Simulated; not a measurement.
# CsB6H6: results and run times by method

The system is a periodic cell of composition CsB6H6. A relaxation of cell and atoms at the r²SCAN level (26 atoms, 4×4×4 k mesh) finished in 94 s, on 1 thread of an AMD EPYC 7R43 (Zen 3). Every run below took under five minutes.

Starting cell: 26 atoms, space group Fm-3, edges of 7.919 Å, angles of 60°, 13.51 Å³ per atom. Relaxations of cell and atoms, computed with an electronic-structure code. Settings: a 4×4×4 k mesh; no spin polarisation.

| Method | Basis | Relaxed volume (Å³/atom) | Gap (eV) | Wall time | Hardware |
| --- | --- | --- | --- | --- | --- |
| PBE | PAW, 420 eV | 14.23 | 5.39 | 56 s | 1 thread, AMD EPYC 7R13 (Zen 3) |
| r²SCAN | PAW, 500 eV | 13.74 | 5.93 | 94 s | 1 thread, AMD EPYC 7R43 (Zen 3) |

No cost ratio is given, since the runs differ in hardware and settings.

The r²SCAN run was launched with `dft run input.yaml --threads 1 --pin off --max-ram 2560MiB --backend cpu --events-out ev --progress --plain --runs-dir out`.

Times are wall-clock times, each measured once on a host shared with other jobs, which makes it rough. The times of the program are those of a development build of December 2026. Gaps are read on the k mesh, which can miss the band edges. The results hold for the settings shown, and need not be converged.
